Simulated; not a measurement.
Zr6CoBi2: results and run times by method

The system is a crystal of composition Zr6CoBi2. A run at the r²SCAN level (9 atoms, 6×6×10 k mesh) needed 3.2 min, on 2 threads of an Arm Neoverse N1. Every run below took under five minutes.

Cell: 9 atoms, space group P-62m, edges of 7.910, 7.910 and 3.665 Å, angles of 90°, 90° and 120°, 22.06 Å³ per atom. Single points with forces and stress, computed with an electronic-structure code. Settings: no spin polarisation.

Method  Basis        k mesh  Gap (eV)  Pressure (GPa)  Largest force (eV/Å)  Wall time  Hardware                    Notes
PBE     PAW, 420 eV  3×3×6   none      0.8             0.100                 16 s       1 thread, Arm Neoverse V1
PBEsol  PAW, 500 eV  6×6×10  none      −3.5            0.089                 2.2 min    2 threads, Arm Neoverse N1  also Bader charges and fields on a grid
r²SCAN  PAW, 500 eV  6×6×10  none      −0.1            0.034                 3.2 min    2 threads, Arm Neoverse N1  also Bader charges and fields on a grid

No ratio to PBE is drawn for r²SCAN, since the runs differ in hardware and settings.

The r²SCAN run was launched with:
    dft run input.yaml --threads 2 --pin off --max-ram 4096MiB --backend cpu --events-out ev --progress --plain --runs-dir out

Times are wall-clock times, each measured once on a host shared with other jobs, which makes it rough. The program was a development build of December 2026, and later builds may differ in speed. Results belong to these settings; their convergence is not shown here.
